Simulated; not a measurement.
# Cr3O3: results and run times by method

Cr3O3 has 6 atoms, and is taken here with a charge of −1 and with spin multiplicity 2. A run at the RPA@PBE/def2-TZVPD level (264 basis functions) needed 13 s, on 4 threads of an Intel Xeon 6975P-C (Granite Rapids), building on an earlier run. Every run below took under a minute.

Neighbour distances: Cr–Cr 2.34 to 2.60 Å, Cr–O 1.60 to 1.89 Å. Single points, computed with an electronic-structure code. Settings: unrestricted; no search from other starts. Hardware for each run: 4 threads of an Intel Xeon 6975P-C (Granite Rapids).

| Method | Basis | Energy (hartree) | Correlation energy (hartree) | Wall time | Notes |
| --- | --- | --- | --- | --- | --- |
| BLYP-D4 | def2-TZVPD (264 functions) | −3359.55670 | – | 6.5 s | started from an earlier run |
| PBE-D4 | def2-mTZVPP (171 functions) | −3358.49560 | – | 3.6 s | also forces |
| r²SCAN-D4 | def2-TZVPD (264 functions) | −3359.23373 | – | 23 s | started from an earlier run |
| HSE06-D4 | def2-TZVPD (264 functions) | −3358.43789 | – | 47 s | started from an earlier run |
| PBE0-D4 | def2-TZVPD (264 functions) | −3358.46936 | – | 48 s | started from an earlier run |
| B2PLYP | def2-TZVPD (264 functions) | −3358.63493 | – | 26 s | 18 frozen orbitals; started from an earlier run |
| MP2 | def2-TZVPD (264 functions) | −3356.47918 | −1.86605 | 38 s | 18 frozen orbitals; started from an earlier run |
| RPA@PBE | def2-TZVPD (264 functions) | −3357.40238 | −3.22106 | 13 s | 18 frozen orbitals; started from an earlier run |

No ratio to PBE-D4/def2-mTZVPP is drawn for the higher levels, since the runs differ in settings. The highest filled level lies above zero in at least one run, where the extra charge is then held only by the finite basis. ⟨S²⟩ of the unrestricted determinant reaches 6.76, against 0.75 for a pure spin state.

The RPA@PBE/def2-TZVPD run was launched with `dft run in.yaml --threads 4 --pin off --events-out ev --progress --plain --max-ram 4787MiB`.

Each time is the wall time of a single run on a shared host, where other jobs can slow it. The times of the program are those of a development build of December 2026. The results hold for the settings shown, and need not be converged.
